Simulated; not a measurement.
# How long does CCSD(T) take for Si2NH7SO?

Si2NH7SO (SMILES N[SiH](O)S[SiH3]) has 12 atoms, and is taken here as neutral and with spin multiplicity 1. A run at the CCSD(T)/def2-TZVPP level (286 basis functions) needed 3.7 min, on 4 threads of an Arm Neoverse V2. Every run below took under five minutes.

Neighbour distances include: Si–S 2.13 to 2.14 Å, Si–O 1.64 Å, Si–N 1.70 Å, Si–H 1.48 to 1.49 Å. Single points, computed with an electronic-structure code. Each run used 4 threads of an Arm Neoverse V2.

| Method | Basis | Energy (hartree) | Correlation energy (hartree) | HOMO–LUMO gap (eV) | Dipole (D) | Wall time | Notes |
| --- | --- | --- | --- | --- | --- | --- | --- |
| BLYP-D4 | def2-TZVPP (286 functions) | −1111.56837 | – | 5.53 | – | 2.5 s |  |
| revPBE-D4 | def2-TZVPP (286 functions) | −1111.38265 | – | 5.66 | – | 2.4 s |  |
| B97M-V | def2-TZVPP (286 functions) | −1111.31700 | – | 6.24 | – | 10 s |  |
| r²SCAN-D4 | def2-TZVPP (286 functions) | −1111.45355 | – | 6.32 | 2.45 | 6.0 s | also forces |
| HSE06-D4 | def2-TZVPP (286 functions) | −1111.04858 | – | 6.88 | – | 4.1 s |  |
| PBE0-D4 | def2-TZVPP (286 functions) | −1111.07630 | – | 7.65 | – | 3.9 s |  |
| r²SCAN0-D4 | def2-TZVPP (286 functions) | −1111.42565 | – | 8.12 | – | 6.5 s |  |
| B2PLYP | def2-TZVPP (286 functions) | −1111.13518 | – | – | – | 6.5 s | 17 frozen orbitals |
| MP2 | def2-QZVPP (534 functions) | −1110.01533 | −0.95115 | – | – | 28 s | 17 frozen orbitals |
| RPA@PBE | def2-TZVPP (286 functions) | −1110.43523 | −1.47684 | – | – | 5.5 s | 17 frozen orbitals |
| CCSD(T) | def2-TZVPP (286 functions) | −1109.99755 | −0.96965 | – | – | 3.7 min | 17 frozen orbitals |

On like hardware and at like settings, B2PLYP/def2-TZVPP took about 2.6 times as long as BLYP-D4/def2-TZVPP, RPA@PBE/def2-TZVPP about 2.2 times and CCSD(T)/def2-TZVPP about 90 times. No ratio to BLYP-D4/def2-TZVPP is drawn for r²SCAN-D4/def2-TZVPP or MP2/def2-QZVPP, since the runs differ in settings.

The CCSD(T)/def2-TZVPP run was launched with `dft run in.yaml --threads 4 --pin off --events-out ev --progress --plain --max-ram 10444MiB`.

Times are wall-clock times, each measured once on a shared host, where other jobs can slow it. The program was a development build of December 2026, and later builds may differ in speed. Unless noted, its times include a search for a lower state from other starts. Results belong to these settings; their convergence is not shown here.
